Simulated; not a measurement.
# AlSi2H7O: results and run times by method

AlSi2H7O (SMILES O[SiH2][AlH][SiH3]) has 11 atoms, and is taken here as neutral and with spin multiplicity 1. A run at the CCSD(T)/def2-TZVPP level (255 basis functions) finished in 89 s, on 4 threads of an Arm Neoverse V1. Every run below took under five minutes.

Neighbour distances include: Al–Si 2.46 to 2.47 Å, Si–O 1.66 Å, Si–H 1.49 to 1.50 Å, Al–H 1.59 Å. Single points, run with an electronic-structure code. Hardware for each run: 4 threads of an Arm Neoverse V1.

| Method | Basis | Energy (hartree) | Correlation energy (hartree) | HOMO–LUMO gap (eV) | Dipole (D) | Wall time | Notes |
| --- | --- | --- | --- | --- | --- | --- | --- |
| PBE-D4 | def2-TZVPP (255 functions) | −900.39977 | – | 2.81 | 0.99 | 2.5 s | also forces |
| r²SCAN-D4 | def2-TZVPP (255 functions) | −900.80231 | – | 3.22 | 1.05 | 4.4 s | also forces |
| PBE0-D4 | def2-TZVPP (255 functions) | −900.48495 | – | 4.60 | – | 3.0 s |  |
| ωB97M-V | def2-TZVPP (255 functions) | −900.81704 | – | 8.18 | 1.10 | 12 s | also forces |
| ωB97X-V | def2-TZVPP (255 functions) | −900.76541 | – | 8.69 | – | 8.0 s |  |
| B2PLYP | def2-TZVPP (255 functions) | −900.50726 | – | – | – | 5.5 s | 16 frozen orbitals |
| MP2 | def2-QZVPP (477 functions) | −899.44999 | −0.61463 | – | – | 19 s | 16 frozen orbitals |
| CCSD(T) | def2-TZVPP (255 functions) | −899.45859 | −0.65210 | – | – | 89 s | 16 frozen orbitals |

With matching settings and hardware, r²SCAN-D4/def2-TZVPP took about 1.7 times as long as PBE-D4/def2-TZVPP, and ωB97M-V/def2-TZVPP about 4.6 times. No ratio to PBE-D4/def2-TZVPP is drawn for the other higher levels, since the runs differ in settings.

The CCSD(T)/def2-TZVPP run was launched with `dft run in.yaml --threads 4 --pin off --events-out ev --progress --plain --max-ram 10444MiB`.

Each time is the wall time of a single run on a shared host, where other jobs can slow it. The program was a development build of December 2026, and later builds may differ in speed. Unless noted, its times include a search for a lower state from other starts. Results belong to these settings; their convergence is not shown here.
